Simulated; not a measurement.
What PBE and HSE06 cost for W25Se48

The system is a supercell of composition W25Se48 with a charge of +1 per cell. A run at the HSE06 level (73 atoms, 1×1×1 shifted k mesh) finished in 2.6 min, on one NVIDIA H100 GPU and 4 threads of an AMD EPYC 7R13 (Zen 3), building on an earlier run.

Cell: 73 atoms, edges of 11.258, 11.258 and 12.826 Å, angles of 90°, 90° and 120°, 19.29 Å³ per atom. Single points with forces, computed with an electronic-structure code. Settings: spin-polarised; total moment held. Each run used one NVIDIA H100 GPU and 4 threads of an AMD EPYC 7R13 (Zen 3).

Method  Basis                         k mesh         Gap (eV)  Largest force (eV/Å)  Net moment (μB)  Wall time  Notes
PBE     PAW (an earlier set), 420 eV  1×1×1 shifted  0.35      0.021                 1.00             6.7 s      started from an earlier run
r²SCAN  PAW (an earlier set), 500 eV  2×2×2 shifted  0.40      0.388                 1.00             40 s
HSE06   PAW (an earlier set), 420 eV  1×1×1 shifted  –         0.573                 –                2.6 min    started from an earlier run; also populations, field gradients and analysis of states

No ratio to PBE is drawn for r²SCAN or HSE06, since the runs differ in settings. At one k point in this cell, the results of HSE06 may be off.

Times are wall-clock times, each measured once on a host shared with other jobs, which makes it rough. Other jobs may have used the GPU too. The times of the program are those of a development build of December 2026. With spin, its times can include a search for a lower state. Gaps lie between the cell's highest filled and lowest empty level on the k mesh. Results belong to these settings; their convergence is not shown here.
